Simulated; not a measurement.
# NaAlH2 at 18 levels of theory: results, times and hardware

NaAlH2 has 4 atoms, and is taken here as neutral and with spin multiplicity 1. A run at the CCSD(T)/def2-QZVPP level (188 basis functions) took 7.5 s, on 1 thread of an AMD EPYC 9B45 (Zen 5). Every run below took under ten seconds.

Neighbour distances: Na–Al 2.90 Å, Al–H 1.62 Å. The geometry need not be a minimum. Single points, run with an electronic-structure code.

| Method | Basis | Energy (hartree) | Correlation energy (hartree) | HOMO–LUMO gap (eV) | Wall time | Hardware | Notes |
| --- | --- | --- | --- | --- | --- | --- | --- |
| BLYP | 6-31G (30 functions) | −405.84406 | – | – | 0.63 s | 1 thread, AMD EPYC 7B13 (Zen 3) |  |
| PBE | 6-31G (30 functions) | −405.58583 | – | 2.03 | 0.75 s | 1 thread, AMD EPYC 7B13 (Zen 3) |  |
| r²SCAN | 6-31G (30 functions) | −405.78061 | – | – | 1.2 s | 1 thread, AMD EPYC 7B13 (Zen 3) |  |
| HF | 6-31++G** (58 functions) | −404.87616 | – | 6.12 | 0.27 s | 1 thread, AMD EPYC 7B13 (Zen 3) | no search from other starts |
| B3LYP | 6-31G (30 functions) | −405.88490 | – | – | 0.60 s | 1 thread, AMD EPYC 7B13 (Zen 3) |  |
| PBE0 | 6-31G (30 functions) | −405.62517 | – | 3.30 | 0.57 s | 1 thread, AMD EPYC 7B13 (Zen 3) |  |
| ωB97M-V | 6-31G (30 functions) | −405.80310 | – | 5.95 | 2.6 s | 1 thread, AMD EPYC 7B13 (Zen 3) |  |
| B2PLYP | 6-31G (30 functions) | −405.58578 | – | – | 0.82 s | 1 thread, AMD EPYC 7B13 (Zen 3) | 10 frozen orbitals |
| MP2 | def2-SVPD (58 functions) | −404.84463 | −0.08063 | – | 0.79 s | 1 thread, Arm Neoverse V2 | 10 frozen orbitals |
| RPA@PBE | 6-31G (30 functions) | −404.95638 | −0.11361 | – | 0.81 s | 1 thread, AMD EPYC 7B13 (Zen 3) | 10 frozen orbitals |
| MRCISD+Q(2,2) | 6-31G (30 functions) | −404.91793 | – | – | 0.60 s | 1 thread, AMD EPYC 7B13 (Zen 3) | frozen core |
| SC-NEVPT2(2,2) | 6-31G (30 functions) | −404.90023 | – | – | 0.48 s | 1 thread, AMD EPYC 7B13 (Zen 3) | frozen core |
| CCSD(T) | 6-31G (30 functions) | −404.91697 | −0.06308 | – | 0.27 s | 1 thread, AMD EPYC 7B13 (Zen 3) | 10 frozen orbitals |
| CCSD(T) | def2-QZVPP (188 functions) | −405.04722 | −0.12693 | – | 7.5 s | 1 thread, AMD EPYC 9B45 (Zen 5) | 10 frozen orbitals |
| BCCD(T) | 6-31G (30 functions) | −404.91697 | −0.06308 | – | 0.33 s | 1 thread, AMD EPYC 7B13 (Zen 3) | 10 frozen orbitals |
| CCSDT | def2-SVP (43 functions) | −404.86270 | −0.10165 | – | 2.3 s | 1 thread, Arm Neoverse V2 | 10 frozen orbitals; unrestricted; no search from other starts |
| CCSDT(Q) | 6-31G (30 functions) | −404.91745 | −0.06356 | – | 0.63 s | 1 thread, AMD EPYC 7B13 (Zen 3) | 10 frozen orbitals |
| CCSDTQ | 6-31G (30 functions) | −404.91748 | −0.06358 | – | 2.4 s | 1 thread, AMD EPYC 7B13 (Zen 3) | 10 frozen orbitals |
| full CI | 6-31G (30 functions) | −404.91748 | – | – | 1.4 s | 1 thread, AMD EPYC 7B13 (Zen 3) | 10 frozen orbitals |

At the same numerical settings on the same kind of machine, ωB97M-V/6-31G took about 2.2 times as long as r²SCAN/6-31G, CCSDTQ/6-31G about 2.1 times and full CI/6-31G about 1.2 times. No ratio to r²SCAN/6-31G is drawn for the other higher levels, because of different hardware or settings or a very short run. CCSDTQ/6-31G lies 0.51 millihartree below CCSD(T)/6-31G.

The CCSD(T)/def2-QZVPP run was launched with `dft run in.yaml --threads 1 --pin off --events-out ev --progress --plain --max-ram 2393MiB`.

Each time is the wall time of a single run on a shared host, where other jobs can slow it. The program was a development build of December 2026, and later builds may differ in speed. Unless noted, its times include a search for a lower state from other starts. The results hold for the settings shown, and need not be converged.
